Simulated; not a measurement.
C6H7ClS at 2 levels of theory: results, times and hardware

C6H7ClS (SMILES CSC1=CC=C(Cl)C1) has 15 atoms, and is taken here as neutral and with spin multiplicity 1. A run at the r²SCAN-D4/def2-SVP level (155 basis functions) finished in 2.6 s, on 4 threads of an Arm Neoverse V1. Every run below took under ten seconds.

Neighbour distances: C–Cl 1.71 Å, C–S 1.74 to 1.81 Å, C–C 1.34 to 1.50 Å, C–H 1.07 to 1.09 Å. Single points, computed with an electronic-structure code. Hardware for each run: 4 threads of an Arm Neoverse V1.

Method     Basis                     Energy (hartree)  Wall time  Notes
r²SCAN-D4  def2-SVP (155 functions)  −1090.57788       2.6 s      no search from other starts
HF         STO-3G (55 functions)     −1076.22465       0.24 s

No cost ratio is given, since the runs differ in settings.

The r²SCAN-D4/def2-SVP run was launched with:
    dft run input.yaml --threads 4 --pin off --max-ram 7830MiB --events-out events.jsonl --progress --plain --runs-dir runs

Each time is the wall time of a single run on a host shared with other jobs, which makes it rough. The times of the program are those of a development build of December 2026. Unless noted, its times include a search for a lower state from other starts. Results belong to these settings; their convergence is not shown here.
